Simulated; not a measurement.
# How long does r²SCAN take for C4H6BNS?

C4H6BNS (SMILES Bc1cccn1S) has 13 atoms, and is taken here as neutral and with spin multiplicity 1. A run at the r²SCAN-D4/def2-SVP level (132 basis functions) needed 1.8 s, on 2 threads of an Intel Xeon 6975P-C (Granite Rapids).

Neighbour distances include: N–S 1.70 Å, C–N 1.35 to 1.39 Å, C–C 1.37 to 1.40 Å, B–C 1.51 Å. Single points, computed with an electronic-structure code. Hardware for each run: 2 threads of an Intel Xeon 6975P-C (Granite Rapids).

| Method | Basis | Energy (hartree) | HOMO–LUMO gap (eV) | Wall time | Notes |
| --- | --- | --- | --- | --- | --- |
| r²SCAN-D4 | def2-SVP (132 functions) | −633.32371 | 3.89 | 1.8 s | no search from other starts |
| HF | STO-3G (45 functions) | −624.35813 | – | 0.22 s |  |

No cost ratio is given, since the runs differ in settings.

The r²SCAN-D4/def2-SVP run was launched with `dft run input.yaml --threads 2 --pin off --max-ram 5220MiB --events-out events.jsonl --progress --plain --runs-dir runs`.

Times are wall-clock times, each measured once on a host shared with other jobs, which makes it rough. The program was a development build of December 2026, and later builds may differ in speed. Unless noted, its times include a search for a lower state from other starts. The results hold for the settings shown, and need not be converged.
